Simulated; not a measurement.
# The cost of calculations on AlH2OClF2

AlH2OClF2 has 7 atoms, and is taken here as neutral and with spin multiplicity 1. A geometry optimisation at the B3LYP-D4/def2-SVP level (88 basis functions) finished in 30 s, on 2 threads of an Arm Neoverse V1. Every run below took under a minute.

Neighbour distances at the start: Al–Cl 2.19 Å, Al–F 1.65 Å, O–H 0.97 to 0.99 Å. No bond of normal length joins AlClF2 and H2O, which come within 2.57 Å. Geometry optimisation, run with an electronic-structure code. Settings: def2-SVP (88 functions). B3LYP-D4 took 30 s on 2 threads of an Arm Neoverse V1. Result: energy −978.60618 hartree, dipole 5.33 D.

Neighbour distances at the start: Al–Cl 2.19 Å, Al–F 1.65 Å, O–H 0.97 to 0.99 Å. No bond of normal length joins AlClF2 and H2O, which come within 2.57 Å. Geometry optimisation, run with an electronic-structure code. Settings: def2-SVP (88 functions). r²SCAN-D4 took 46 s on 2 threads of an AMD EPYC 7R43 (Zen 3). Result: energy −978.39661 hartree, dipole 5.32 D.

The B3LYP-D4 run was launched with `dft run input.yaml --threads 2 --pin off --max-ram 3072MiB --backend cpu --events-out ev --progress --plain --runs-dir out`.

Each time is the wall time of a single run on a host shared with other jobs, which makes it rough. The times of the program are those of a development build of December 2026. Unless noted, its times include a search for a lower state from other starts. The results hold for the settings shown, and need not be converged.
